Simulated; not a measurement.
# How long does r²SCAN take for LiGeH2F?

LiGeH2F has 5 atoms, and is taken here as neutral and with spin multiplicity 1. A run at the r²SCAN-D4/def2-SVP level (65 basis functions) finished in 1.2 s, on 1 thread of an AMD EPYC 7R43 (Zen 3). Every run below took under ten seconds.

Neighbour distances: Ge–F 1.85 Å, Li–Ge 2.59 Å, Li–H 1.64 to 1.72 Å. Single points, run with an electronic-structure code. Hardware for each run: 1 thread of an AMD EPYC 7R43 (Zen 3).
- r²SCAN-D4 (def2-SVP, 65 functions; no search from other starts): 1.2 s; energy −2185.18339 hartree
- HF (STO-3G, 30 functions): 0.16 s; energy −2158.22256 hartree

No ratio is drawn from the two times, since the runs differ in settings.

The r²SCAN-D4/def2-SVP run was launched with `dft run input.yaml --threads 1 --pin off --max-ram 2610MiB --events-out events.jsonl --progress --plain --runs-dir runs`.

Times are wall-clock times, each measured once on a shared host, where other jobs can slow it. The program was a development build of December 2026, and later builds may differ in speed. Unless noted, its times include a search for a lower state from other starts. Results belong to these settings; their convergence is not shown here.
